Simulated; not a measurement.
# The cost of calculations on CH2FOSi

CH2FOSi (SMILES O=[C][SiH2]F) has 6 atoms, and is taken here as neutral and with spin multiplicity 2. A run at the r²SCAN-D4/def2-SVP level (70 basis functions) took 3.3 s, on 1 thread of an Arm Neoverse V1.

Neighbour distances: Si–F 1.61 Å, Si–C 1.88 Å, C–O 1.17 Å, Si–H 1.45 Å. Single points, computed with an electronic-structure code. Settings: unrestricted. Each run used 1 thread of an Arm Neoverse V1.
- r²SCAN-D4 (def2-SVP, 70 functions; no search from other starts): 3.3 s; energy −503.46877 hartree
- HF (STO-3G, 26 functions): 0.37 s; energy −495.99884 hartree

No ratio is drawn from the two times, since the runs differ in settings.

The r²SCAN-D4/def2-SVP run was launched with `dft run input.yaml --threads 1 --pin off --max-ram 2610MiB --events-out events.jsonl --progress --plain --runs-dir runs`.

Times are wall-clock times, each measured once on a shared host, where other jobs can slow it. The times of the program are those of a development build of December 2026. Unless noted, its times include a search for a lower state from other starts. The results hold for the settings shown, and need not be converged.
